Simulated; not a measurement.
# The cost of calculations on AlSiH2O

AlSiH2O has 5 atoms, and is taken here as neutral and with spin multiplicity 2. A run at the CCSD(T)/def2-TZVPP level (143 basis functions) finished in 35 s, on 2 threads of an Arm Neoverse V2. Every run below took under a minute.

Neighbour distances include: Al–Si 2.65 Å, Si–O 1.85 Å, Al–O 1.93 Å, Si–H 1.59 Å. Single points, run with an electronic-structure code. Settings: def2-TZVPP (143 functions); unrestricted. Each run used 2 threads of an Arm Neoverse V2.
- PBE-D4: 2.6 s; energy −608.01739 hartree
- r²SCAN-D4: 8.0 s; energy −608.28003 hartree
- B3LYP-D4: 3.5 s; energy −608.42411 hartree
- PBE0-D4: 4.2 s; energy −608.05947 hartree
- ωB97M-V: 12 s; energy −608.31644 hartree
- CCSD(T) (11 frozen orbitals): 35 s; energy −607.35755 hartree, correlation energy −0.45247 hartree

No ratio to PBE-D4 is drawn for the higher levels, because of different settings or searches for a lower state.

The CCSD(T) run was launched with `dft run in.yaml --threads 2 --pin off --events-out ev --progress --plain --max-ram 4352MiB`.

Times are wall-clock times, each measured once on a shared host, where other jobs can slow it. The times of the program are those of a development build of December 2026. Unless noted, its times include a search for a lower state from other starts. Results belong to these settings; their convergence is not shown here.
